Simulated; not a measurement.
# Timings for TcOI4: BLYP, PBE0 and more

TcOI4 (SMILES [O]=[Tc-]([I])([I])([I])[I]) has 6 atoms, and is taken here with a charge of −1 and with spin multiplicity 1. A run at the PBE0/def2-SVP level (149 basis functions) needed 60 s, on 1 thread of an Intel Xeon at 2.7 GHz. Every run below took under five minutes.

Neighbour distances: Tc–I 2.69 to 2.70 Å, Tc–O 1.63 Å. Single points with forces, computed with an electronic-structure code. Settings: def2-SVP (149 functions); core potential. Each run used 1 thread of an Intel Xeon at 2.7 GHz.

| Method | Energy (hartree) | HOMO–LUMO gap (eV) | Wall time |
| --- | --- | --- | --- |
| BLYP | −1346.81009 | 1.14 | 49 s |
| HF | −1341.65438 | 8.71 | 45 s |
| PBE0 | −1347.01883 | 2.94 | 60 s |

On like hardware and at like settings, PBE0 took about 1.3 times as long as HF.

The PBE0 run was launched with `dft run run.yaml --threads 1 --pin off --max-ram 3480MiB --events-out events.jsonl --progress --plain --runs-dir runs`.

Each time is the wall time of a single run on a shared host, where other jobs can slow it. The program was a development build of December 2026, and later builds may differ in speed. Unless noted, its times include a search for a lower state from other starts. The results hold for the settings shown, and need not be converged.
